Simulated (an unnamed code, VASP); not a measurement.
# The cost of calculations on BeRh3

The system is a crystal of composition BeRh3. A run at the r²SCAN level (4 atoms, 9×9×9 k mesh) took 1.7 min in VASP, with 1 MPI rank on an Intel Xeon.

Starting cell: 4 atoms, space group Pm-3m, edges of 3.558 Å, angles of 90°, 11.26 Å³ per atom. Relaxation of cell and atoms, computed with the unnamed code. Settings: plane waves to 420 eV with PAW; a 6×6×6 k mesh; no spin polarisation; PBE. Result: relaxed volume 12.98 Å³/atom, no gap.

Another cell: 4 atoms, space group Pm-3m, edges of 3.693 Å, angles of 90°, 12.59 Å³ per atom. Single point, computed with VASP 6.6.1. Settings: plane waves to 660 eV with PAW (Be, Rh_pv); a 9×9×9 k mesh; no spin polarisation. r²SCAN took 1.7 min with 1 MPI rank on an Intel Xeon. Result: no gap, pressure 3.0 GPa.

The time of r²SCAN includes a first step with PBE, which took 28 s.

Each step of the r²SCAN run was launched with `mpirun -np 1 vasp_std > vasp.out`.

Each time is the wall time of a single run on a shared host, where other jobs can slow it. The results hold for the settings shown, and need not be converged.
